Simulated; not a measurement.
# CHFSSn: results and run times by method

CHFSSn (SMILES F.[C]1#[S]#[Sn]1) has 5 atoms, and is taken here as neutral and with spin multiplicity 1. A run at the r²SCAN-D4/def2-SVP level (77 basis functions) needed 2.1 s, on 1 thread of an Arm Neoverse V1.

Neighbour distances: Sn–S 2.45 Å, Sn–C 2.23 Å, C–S 1.67 Å, F–H 0.98 Å. No bond of normal length joins CSSn and HF, which come within 1.71 Å. Single points, run with an electronic-structure code. Each run used 1 thread of an Arm Neoverse V1.
- r²SCAN-D4 (def2-SVP, 77 functions; no search from other starts; core potential): 2.1 s; energy −750.70328 hartree
- HF (STO-3G, 47 functions): 0.70 s; energy −6492.30474 hartree

No cost ratio is given, since the runs differ in settings.

The r²SCAN-D4/def2-SVP run was launched with `dft run input.yaml --threads 1 --pin off --max-ram 2610MiB --events-out events.jsonl --progress --plain --runs-dir runs`.

Each time is the wall time of a single run on a shared host, where other jobs can slow it. The program was a development build of December 2026, and later builds may differ in speed. Unless noted, its times include a search for a lower state from other starts. Results belong to these settings; their convergence is not shown here.
